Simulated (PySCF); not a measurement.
# C3H4FO3 at 2 levels of theory: results, times and hardware

C3H4FO3 (SMILES [OH+]=C1OCC(F)O1) has 11 atoms, and is taken here with a charge of +1 and with spin multiplicity 1. A run at the PBE0-D3(BJ)/def2-TZVP level (241 basis functions) finished in 21 s in PySCF, on 1 thread of an Arm Neoverse N1.

Neighbour distances include: C–F 1.32 Å, C–O 1.26 to 1.46 Å, C–C 1.53 Å, O–H 0.98 Å. Single points, computed with PySCF 2.14.0 (with in-house routines). Settings: def2-TZVP (241 functions); density fitting. Each run used 1 thread of an Arm Neoverse N1.
- PBE0-D3(BJ): 21 s; energy −441.69049 hartree, HOMO–LUMO gap 9.55 eV
- ωB97X-D3(BJ): 25 s; energy −442.23889 hartree, HOMO–LUMO gap 14.53 eV

Each time is the wall time of a single run on a shared host, where other jobs can slow it. Results belong to these settings; their convergence is not shown here.
